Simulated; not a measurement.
# The cost of calculations on AlSi3H2

AlSi3H2 (SMILES [H].[SiH][Al]1[Si][Si]1) has 6 atoms, and is taken here as neutral and with spin multiplicity 2. A run at the r²SCAN-D4/def2-SVP level (82 basis functions) took 33 s, on 1 thread of an Arm Neoverse N1. Every run below took under a minute.

Neighbour distances: Si–Si 2.27 Å, Al–Si 2.36 to 2.47 Å, Si–H 1.54 Å. No bond of normal length joins AlSi3H and H, which come within 2.01 Å. Single points, computed with an electronic-structure code. Settings: unrestricted. Each one ran with 1 thread of an Arm Neoverse N1.

| Method | Basis | Energy (hartree) | Wall time | Notes |
| --- | --- | --- | --- | --- |
| r²SCAN-D4 | def2-SVP (82 functions) | −1111.47259 | 33 s | no search from other starts |
| HF | STO-3G (38 functions) | −1096.65722 | 4.8 s |  |

No cost ratio is given, since the runs differ in settings.

The r²SCAN-D4/def2-SVP run was launched with `dft run input.yaml --threads 1 --pin off --max-ram 2610MiB --events-out events.jsonl --progress --plain --runs-dir runs`.

Times are wall-clock times, each measured once on a shared host, where other jobs can slow it. The program was a development build of December 2026, and later builds may differ in speed. Unless noted, its times include a search for a lower state from other starts. Results belong to these settings; their convergence is not shown here.
